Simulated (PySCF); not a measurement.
# C4H3F5 at 3 levels of theory: results, times and hardware

C4H3F5 (SMILES C=CC(F)(F)C(F)(F)F) has 12 atoms, and is taken here as neutral and with spin multiplicity 1. An NMR calculation at the PBE0/pcSseg-1 level (168 basis functions) finished in 24 s in PySCF, on 1 thread of an Arm Neoverse V1. Every run below took under a minute.

Neighbour distances: C–F 1.33 to 1.36 Å, C–C 1.32 to 1.56 Å, C–H 1.08 Å. NMR calculations, run with PySCF 2.14.0 (with in-house routines). Settings: density fitting. Hardware for each run: 1 thread of an Arm Neoverse V1.

| Method | Basis | Mean C shielding (ppm) | Mean H shielding (ppm) | HOMO–LUMO gap (eV) | Wall time | Notes |
| --- | --- | --- | --- | --- | --- | --- |
| revPBE | 6-31++G** (180 functions) | 72.2 | 25.40 | 5.61 | 19 s | continuum solvent, chloroform; also field gradients |
| BHandHLYP | 6-31++G** (180 functions) | 77.4 | 25.70 | 9.89 | 35 s |  |
| PBE0 | pcSseg-1 (168 functions) | 56.6 | 25.39 | 7.93 | 24 s | also field gradients and fields on a grid |

No ratio to revPBE/6-31++G** is drawn for BHandHLYP/6-31++G** or PBE0/pcSseg-1, since the runs differ in settings.

Times are wall-clock times, each measured once on a shared host, where other jobs can slow it. Results belong to these settings; their convergence is not shown here.
